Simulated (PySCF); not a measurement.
# C5H8GeN2: results and run times by method

C5H8GeN2 (SMILES Cc1ncc[c]([GeH3])n1) has 16 atoms, and is taken here as neutral and with spin multiplicity 1. A run at the PBE0/def2-SVP level (170 basis functions) took 19 s in PySCF, on 1 thread of an Arm Neoverse N1. Every run below took under a minute.

Neighbour distances include: Ge–C 1.96 Å, C–N 1.32 to 1.33 Å, C–C 1.39 to 1.49 Å, Ge–H 1.49 to 1.50 Å. Single point, computed with PySCF 2.14.0 (with in-house routines). Settings: def2-SVP (170 functions); density fitting; continuum solvent, water. PBE0 took 19 s on 1 thread of an Arm Neoverse N1. Result: energy −2380.74358 hartree, HOMO–LUMO gap 5.80 eV, dipole 1.96 D.

The geometry is the same as above. NMR calculation, run with PySCF 2.14.0 (with in-house routines). Settings: pcSseg-1 (200 functions); density fitting; continuum solvent, water. KT3 took 38 s on 1 thread of an Arm Neoverse N1. Result: mean C shielding 60.2 ppm, mean H shielding 27.19 ppm, HOMO–LUMO gap 3.63 eV.

Times are wall-clock times, each measured once on a shared host, where other jobs can slow it. Results belong to these settings; their convergence is not shown here.
